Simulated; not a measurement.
# How long does r²SCAN take for C2HBSi?

C2HBSi (SMILES B#CC=[Si]) has 5 atoms, and is taken here as neutral and with spin multiplicity 3, which need not be its ground state. A run at the r²SCAN-D4/def2-SVP level (65 basis functions) took 6.0 s, on 1 thread of an Intel Xeon at 2.5 GHz (Skylake/Cascade Lake). Every run below took under ten seconds.

Neighbour distances: Si–C 1.83 Å, C–C 1.37 Å, B–C 1.35 Å, C–H 1.10 Å. Single points, run with an electronic-structure code. Settings: unrestricted. Each run used 1 thread of an Intel Xeon at 2.5 GHz (Skylake/Cascade Lake).
- r²SCAN-D4 (def2-SVP, 65 functions; no search from other starts): 6.0 s; energy −390.64660 hartree
- HF (STO-3G, 25 functions): 5.7 s; energy −385.08394 hartree

No ratio is drawn from the two times, since the runs differ in settings. ⟨S²⟩ of the unrestricted determinant reaches 2.54, against 2.00 for a pure spin state. A busy host probably lengthened the run of HF/STO-3G.

The r²SCAN-D4/def2-SVP run was launched with `dft run input.yaml --threads 1 --pin off --max-ram 2610MiB --events-out events.jsonl --progress --plain --runs-dir runs`.

Times are wall-clock times, each measured once on a shared host, where other jobs can slow it. The program was a development build of December 2026, and later builds may differ in speed. Unless noted, its times include a search for a lower state from other starts. Results belong to these settings; their convergence is not shown here.
